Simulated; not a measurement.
# Timings for MoH2SO3: r²SCAN, CCSD(T) and more

MoH2SO3 has 7 atoms, and is taken here as neutral and with spin multiplicity 3, which need not be its ground state. A run at the CCSD(T)/def2-SVP level (101 basis functions) took 71 s, on 2 threads of an Arm Neoverse V1. Every run below took under five minutes.

Neighbour distances include: Mo–S 2.45 Å, Mo–O 1.65 to 2.10 Å, S–O 1.60 Å, Mo–H 1.69 Å. Single points, computed with an electronic-structure code. Settings: unrestricted; core potential. Each run used 2 threads of an Arm Neoverse V1.

| Method | Basis | Energy (hartree) | Correlation energy (hartree) | Wall time | Notes |
| --- | --- | --- | --- | --- | --- |
| MP2 | def2-TZVPP (219 functions) | −692.38445 | −1.43418 | 17 s | 8 frozen orbitals |
| CCSD(T) | def2-SVP (101 functions) | −691.58462 | −1.10714 | 71 s | 8 frozen orbitals |

No cost ratio is given, since the runs differ in settings.

Another geometry was used too. Neighbour distances include: Mo–S 2.44 Å, Mo–O 1.63 to 2.15 Å, S–O 1.50 Å, Mo–H 1.61 Å. Single point, run with an electronic-structure code. Settings: def2-SVP (101 functions); unrestricted; no search from other starts; core potential. r²SCAN-D4 took 6.3 s on 2 threads of an Arm Neoverse V1. Result: energy −692.83748 hartree.

The CCSD(T)/def2-SVP run was launched with `dft run input.yaml --threads 2 --pin off --max-ram 5220MiB --events-out events.jsonl --progress --plain --runs-dir runs`.

Each time is the wall time of a single run on a host shared with other jobs, which makes it rough. The program was a development build of December 2026, and later builds may differ in speed. Unless noted, its times include a search for a lower state from other starts. The results hold for the settings shown, and need not be converged.
